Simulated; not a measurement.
The cost of calculations on Zn3O4

Zn3O4 has 7 atoms, and is taken here with a charge of −1 and with spin multiplicity 2. A run at the PBE0-D4/def2-TZVPD level (313 basis functions) needed 27 s, on 4 threads of an Intel Xeon Platinum 8259CL (Cascade Lake). Every run below took under a minute.

Neighbour distances: Zn–Zn 2.65 to 2.98 Å, Zn–O 1.81 to 1.84 Å, O–O 1.51 Å. Single points, computed with an electronic-structure code. Settings: def2-TZVPD (313 functions); unrestricted; no search from other starts. Each run used 4 threads of an Intel Xeon Platinum 8259CL (Cascade Lake).

Method     Energy (hartree)  Wall time  Notes
PBE-D4     −5638.15420       11 s       started from an earlier run
revPBE-D4  −5638.80193       12 s       started from an earlier run
PBE0-D4    −5638.15347       27 s

No ratio to PBE-D4 is drawn for PBE0-D4, since the runs differ in settings. The highest filled level lies above zero in at least one run, where the extra charge is then held only by the finite basis.

The PBE0-D4 run was launched with:
    dft run in.yaml --threads 4 --pin off --events-out ev --progress --plain --max-ram 4787MiB

Each time is the wall time of a single run on a shared host, where other jobs can slow it. The times of the program are those of a development build of December 2026. Results belong to these settings; their convergence is not shown here.
